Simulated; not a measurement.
# What PBE and RPA@PBE cost for ZnCl6

ZnCl6 has 7 atoms, and is taken here with a charge of −4 and with spin multiplicity 1. A run at the RPA@PBE/def2-TZVPD level (327 basis functions) needed 17 s, on 4 threads of an Intel Xeon at 2.5 GHz, building on an earlier run.

Neighbour distances: Zn–Cl 2.24 to 2.25 Å. No bond of normal length joins ZnCl3, Cl, Cl and Cl, which come within 14.79 Å. Single points, computed with an electronic-structure code. Settings: no search from other starts. Each run used 4 threads of an Intel Xeon at 2.5 GHz.

| Method | Basis | Energy (hartree) | Correlation energy (hartree) | HOMO–LUMO gap (eV) | Wall time | Notes |
| --- | --- | --- | --- | --- | --- | --- |
| LDA | def2-TZVPD (327 functions) | −4529.17509 | – | 2.59 | 4.3 s | started from an earlier run |
| PBE-D4 | def2-TZVPD (327 functions) | −4539.61023 | – | 2.73 | 6.0 s | started from an earlier run |
| r²SCAN-D4 | def2-TZVPD (327 functions) | −4540.80971 | – | 3.36 | 12 s | started from an earlier run |
| HF | 6-31G (105 functions) | −4534.60751 | – | 10.18 | 2.6 s |  |
| B3LYP-D4 | 6-31G (105 functions) | −4540.54643 | – | 3.42 | 3.4 s |  |
| CAM-B3LYP-D4 | def2-TZVPD (327 functions) | −4541.22690 | – | 6.76 | 19 s | started from an earlier run |
| ωB97X-V | def2-TZVPD (327 functions) | −4540.42574 | – | 8.25 | 31 s | started from an earlier run |
| MP2 | def2-TZVPD (327 functions) | −4536.73997 | −1.58576 | – | 18 s | 39 frozen orbitals; started from an earlier run |
| RPA@PBE | def2-TZVPD (327 functions) | −4537.48379 | −2.43635 | – | 17 s | 39 frozen orbitals; started from an earlier run |

With matching settings and hardware, B3LYP-D4/6-31G took about 1.3 times as long as HF/6-31G. No ratio to HF/6-31G is drawn for the other higher levels, since the runs differ in settings. The highest filled level lies above zero in at least one run, where the extra charge is then held only by the finite basis.

The RPA@PBE/def2-TZVPD run was launched with `dft run in.yaml --threads 4 --pin off --events-out ev --progress --plain --max-ram 4787MiB`.

Each time is the wall time of a single run on a host shared with other jobs, which makes it rough. The times of the program are those of a development build of December 2026. The results hold for the settings shown, and need not be converged.
